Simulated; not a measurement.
# IrGe8: results and run times by method

IrGe8 has 9 atoms, and is taken here with a charge of −1 and with spin multiplicity 3, which need not be its ground state. A run at the r²SCAN-D4/def2-SVP level (288 basis functions) needed 77 s, on 6 threads of an Intel Xeon at 2.5 GHz, building on an earlier run. Every run below took under five minutes.

Neighbour distances: Ir–Ge 2.38 to 3.03 Å, Ge–Ge 2.59 to 2.83 Å. Single points, computed with an electronic-structure code. Settings: def2-SVP (288 functions); unrestricted; no search from other starts; core potential; started from an earlier run. Each run used 6 threads of an Intel Xeon at 2.5 GHz.
- PBE-D4: 20 s; energy −16716.28932 hartree
- r²SCAN-D4: 77 s; energy −16718.69853 hartree

No cost ratio is given, because of a start from an earlier run.

The r²SCAN-D4 run was launched with `dft run in.yaml --threads 6 --pin off --events-out ev --progress --plain --max-ram 7833MiB`.

Times are wall-clock times, each measured once on a shared host, where other jobs can slow it. The times of the program are those of a development build of December 2026. The results hold for the settings shown, and need not be converged.
